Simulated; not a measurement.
# C2H5ClOSi: results and run times by method

C2H5ClOSi (SMILES O=CC([SiH3])Cl) has 10 atoms, and is taken here as neutral and with spin multiplicity 1. A run at the CCSD(T)/def2-TZVPP level (247 basis functions) took 33 s, on 4 threads of an Intel Xeon 6975P-C (Granite Rapids). Every run below took under a minute.

Neighbour distances include: C–Cl 1.78 Å, Si–C 1.91 Å, C–O 1.20 Å, C–C 1.50 Å. Single points, run with an electronic-structure code. Each one ran with 4 threads of an Intel Xeon 6975P-C (Granite Rapids).

| Method | Basis | Energy (hartree) | Correlation energy (hartree) | HOMO–LUMO gap (eV) | Dipole (D) | Wall time | Notes |
| --- | --- | --- | --- | --- | --- | --- | --- |
| LDA | def2-TZVPP (247 functions) | −900.27635 | – | 3.68 | – | 0.75 s |  |
| revPBE-D4 | def2-TZVPP (247 functions) | −904.03746 | – | 3.85 | – | 1.1 s |  |
| B97M-V | def2-TZVPP (247 functions) | −903.98615 | – | 4.58 | – | 3.8 s |  |
| r²SCAN-D4 | def2-TZVPP (247 functions) | −904.06147 | – | 4.33 | 1.48 | 2.1 s | also forces |
| HSE06-D4 | def2-TZVPP (247 functions) | −903.73520 | – | 5.68 | – | 1.8 s |  |
| LC-ωPBE | def2-TZVPP (247 functions) | −903.88591 | – | 11.66 | – | 1.6 s |  |
| PBE0-D4 | def2-TZVPP (247 functions) | −903.75799 | – | 6.47 | – | 1.6 s |  |
| B2PLYP | def2-TZVPP (247 functions) | −903.83096 | – | – | – | 2.9 s | 13 frozen orbitals |
| MP2 | def2-QZVPP (461 functions) | −902.97646 | −0.93775 | – | – | 12 s | 13 frozen orbitals |
| RPA@PBE | def2-TZVPP (247 functions) | −903.38576 | −1.44097 | – | – | 2.8 s | 13 frozen orbitals |
| CCSD(T) | def2-TZVPP (247 functions) | −902.96621 | −0.95615 | – | – | 33 s | 13 frozen orbitals |

At the same numerical settings on the same kind of machine, B2PLYP/def2-TZVPP took about 2.8 times as long as revPBE-D4/def2-TZVPP, RPA@PBE/def2-TZVPP about 2.7 times and CCSD(T)/def2-TZVPP about 31 times. No ratio to revPBE-D4/def2-TZVPP is drawn for r²SCAN-D4/def2-TZVPP or MP2/def2-QZVPP, since the runs differ in settings.

The CCSD(T)/def2-TZVPP run was launched with `dft run in.yaml --threads 4 --pin off --events-out ev --progress --plain --max-ram 10444MiB`.

Times are wall-clock times, each measured once on a shared host, where other jobs can slow it. The times of the program are those of a development build of December 2026. Unless noted, its times include a search for a lower state from other starts. Results belong to these settings; their convergence is not shown here.
